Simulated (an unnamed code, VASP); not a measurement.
# Timings for CaBHO3: PBE and r²SCAN

The system is a periodic cell of composition CaBHO3. A run at the r²SCAN level (24 atoms, 7×3×3 k mesh) needed 24 min in VASP, with 1 MPI rank on an Intel Xeon 6975P-C (Granite Rapids).

Starting cell: 24 atoms, space group P2_1/c, edges of 3.562, 9.523 and 8.044 Å, angles of 90°, 111° and 90°, 10.61 Å³ per atom. Relaxation of the atoms, run with the unnamed code. Further output: populations and field gradients. Settings: plane waves to 420 eV with PAW; a 7×3×3 k mesh; no spin polarisation. PBE result: gap 5.22 eV.

Cell: 24 atoms, space group P2_1/c, edges of 3.562, 9.523 and 8.044 Å, angles of 90°, 111° and 90°, 10.61 Å³ per atom. Single point with forces, stress and field gradients, run with VASP 6.6.1. Settings: plane waves to 520 eV with PAW (B, Ca_sv, H, O); a 7×3×3 k mesh; no spin polarisation. r²SCAN took 24 min with 1 MPI rank on an Intel Xeon 6975P-C (Granite Rapids). Result: gap 5.71 eV, pressure 1.5 GPa, largest force 0.324 eV/Å.

The time of r²SCAN includes a first step with PBE, which took 8.0 min.

Each step of the r²SCAN run was launched with `mpirun -np 1 vasp_std > vasp.out`.

Times are wall-clock times, each measured once on a host shared with other jobs, which makes it rough. The unnamed code was a development build of December 2026. Gaps are read on the k mesh, which can miss the band edges. The results hold for the settings shown, and need not be converged.
